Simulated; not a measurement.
# What HF and B3LYP cost for AlSi2NH7SF

AlSi2NH7SF (SMILES [NH2][Al]([SiH2]F)[SiH2]S) has 13 atoms, and is taken here as neutral and with spin multiplicity 1. A geometry optimisation at the B3LYP-D4/STO-3G level (53 basis functions) took 2.3 min, on 1 thread of an Arm Neoverse V1.

Neighbour distances at the start include: Si–S 2.17 Å, Al–Si 2.34 to 2.37 Å, Si–F 1.69 Å, Al–N 1.95 Å. Geometry optimisations, computed with an electronic-structure code.

| Method | Basis | Energy (hartree) | Dipole (D) | Wall time | Hardware | Notes |
| --- | --- | --- | --- | --- | --- | --- |
| HF | def2-SVP (135 functions) | −1374.88861 | 4.59 | 67 s | 2 threads, Arm Neoverse V1 |  |
| B3LYP-D4 | STO-3G (53 functions) | −1362.29671 | 4.66 | 2.3 min | 1 thread, Arm Neoverse V1 | no search from other starts |

No ratio is drawn from the two times, since the runs differ in hardware and settings.

The B3LYP-D4/STO-3G run was launched with `dft run input.yaml --threads 1 --pin off --max-ram 2048MiB --backend cpu --events-out ev --progress --plain --runs-dir out`.

Each time is the wall time of a single run on a shared host, where other jobs can slow it. The program was a development build of December 2026, and later builds may differ in speed. Unless noted, its times include a search for a lower state from other starts. Results belong to these settings; their convergence is not shown here.
